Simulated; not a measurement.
# Timings for C6H17NO3Si: PBE, CCSD(T) and more

C6H17NO3Si has 28 atoms, and is taken here as neutral and with spin multiplicity 1. A run at the CCSD(T)/def2-TZVP level (434 basis functions) finished in 61 s, on one NVIDIA H100 GPU and 4 threads of an AMD EPYC 7R13 (Zen 3). Every run below took under five minutes.

Neighbour distances include: Si–O 1.65 to 1.66 Å, Si–N 1.71 Å, C–O 1.41 Å, C–C 1.51 to 1.52 Å. Single points, computed with an electronic-structure code. Each run used one NVIDIA H100 GPU and 4 threads of an AMD EPYC 7R13 (Zen 3).

| Method | Basis | Energy (hartree) | Dipole (D) | Wall time | Notes |
| --- | --- | --- | --- | --- | --- |
| LDA | def2-TZVPP | −803.72656 | 0.72 | 3.6 s | also forces |
| PBE-D4 | def2-TZVPP | −808.41644 | 0.68 | 2.8 s | also forces |
| B97M-V | def2-TZVPP | −809.05005 | 0.69 | 4.0 s | also forces |
| r²SCAN-D4 | def2-TZVPP | −808.88559 | 0.71 | 2.9 s | also forces |
| B3LYP-D4 | def2-TZVPP | −809.26615 | 0.71 | 3.0 s | also forces |
| PBE0-D4 | def2-TZVPP | −808.49082 | 0.72 | 2.6 s | also forces |
| ωB97M-V | def2-TZVPP | −808.95573 | 0.72 | 5.0 s | also forces |
| PBE-QIDH | def2-TZVPP | −808.32349 | – | 3.7 s |  |
| MP2 | def2-TZVPP | −807.57224 | – | 3.0 s |  |
| CCSD(T) | def2-TZVP (434 functions) | −807.68873 | – | 61 s |  |

No ratio to PBE-D4/def2-TZVPP is drawn for the higher levels, because of different settings or a GPU on a shared host.

Times are wall-clock times, each measured once on a shared host, where other jobs can slow it. Other jobs may have used the GPU too. The times of the program are those of a development build of December 2026. Unless noted, its times include a search for a lower state from other starts. The results hold for the settings shown, and need not be converged.
